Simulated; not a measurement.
# Timings for Ba2MgWO6: PBE, HSE06 and more

The system is a crystal of composition Ba2MgWO6. A run at the HSE06 level (10 atoms, 4×4×4 k mesh) took 75 s, on one NVIDIA H100 GPU and 2 threads of an AMD EPYC 7R13 (Zen 3).

Cell: 10 atoms, space group Fm-3m, edges of 5.737 Å, angles of 60°, 13.35 Å³ per atom. Single points with forces and stress, run with an electronic-structure code. Settings: no spin polarisation.
- PBE (plane waves to 420 eV with PAW; 6×6×6 mesh; also bands on a path and fields on a grid): 5.9 s on 2 threads of an AMD EPYC 7R13 (Zen 3); gap 2.99 eV, pressure 3.7 GPa, largest force 0.299 eV/Å
- r²SCAN (plane waves to 500 eV with PAW; 4×4×4 mesh): 4.4 s on 2 threads of an Arm Neoverse V2; gap 3.33 eV, pressure 0.0 GPa, largest force 0.003 eV/Å
- HSE06 (plane waves to 420 eV with PAW; 4×4×4 mesh; also bands on a path): 75 s on one NVIDIA H100 GPU and 2 threads of an AMD EPYC 7R13 (Zen 3); gap 4.34 eV, pressure −1.6 GPa, largest force 0.334 eV/Å
- PBE0 (plane waves to 420 eV with PAW; 4×4×4 mesh; also bands on a path and fields on a grid): 79 s on one NVIDIA H100 GPU and 2 threads of an AMD EPYC 7R13 (Zen 3); gap 5.10 eV, pressure −1.6 GPa, largest force 0.332 eV/Å

No ratio to PBE is drawn for r²SCAN, HSE06 or PBE0, since the runs differ in hardware and settings.

Starting cell: 10 atoms, space group Fm-3m, edges of 5.780 Å, angles of 60°, 13.65 Å³ per atom. Relaxation of cell and atoms, computed with an electronic-structure code. Settings: plane waves to 500 eV with PAW; a 6×6×6 k mesh; no spin polarisation. r²SCAN took 20 s on 2 threads of an AMD EPYC 7R13 (Zen 3). Result: relaxed volume 13.35 Å³/atom, gap 3.33 eV.

The r²SCAN (relaxation) run was launched with `dft run input.yaml --threads 2 --pin off --max-ram 20275MiB --backend cpu --events-out ev --progress --plain --runs-dir out`.

Times are wall-clock times, each measured once on a host shared with other jobs, which makes it rough. Other jobs may have used the GPU too. The times of the program are those of a development build of December 2026. Gaps are read on the k mesh, which can miss the band edges. Results belong to these settings; their convergence is not shown here.
